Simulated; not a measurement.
# GeSi2HF2: results and run times by method

GeSi2HF2 (SMILES F[Si]#[Ge][SiH+]F) has 6 atoms, and is taken here with a charge of +1 and with spin multiplicity 1. A run at the r²SCAN-D4/def2-SVP level (101 basis functions) finished in 6.7 s, on 1 thread of an Intel Xeon at 2.5 GHz (Skylake/Cascade Lake).

Neighbour distances: Ge–Si 2.40 to 2.53 Å, Si–F 1.61 to 1.66 Å, Si–H 1.46 Å. Single points, run with an electronic-structure code. Each one ran with 1 thread of an Intel Xeon at 2.5 GHz (Skylake/Cascade Lake).
- r²SCAN-D4 (def2-SVP, 101 functions; no search from other starts): 6.7 s; energy −2855.26188 hartree, HOMO–LUMO gap 1.48 eV
- HF (STO-3G, 47 functions): 3.6 s; energy −2819.37430 hartree

No ratio is drawn from the two times, since the runs differ in settings. A busy host probably lengthened the run of HF/STO-3G.

The r²SCAN-D4/def2-SVP run was launched with `dft run input.yaml --threads 1 --pin off --max-ram 2610MiB --events-out events.jsonl --progress --plain --runs-dir runs`.

Times are wall-clock times, each measured once on a host shared with other jobs, which makes it rough. The times of the program are those of a development build of December 2026. Unless noted, its times include a search for a lower state from other starts. The results hold for the settings shown, and need not be converged.
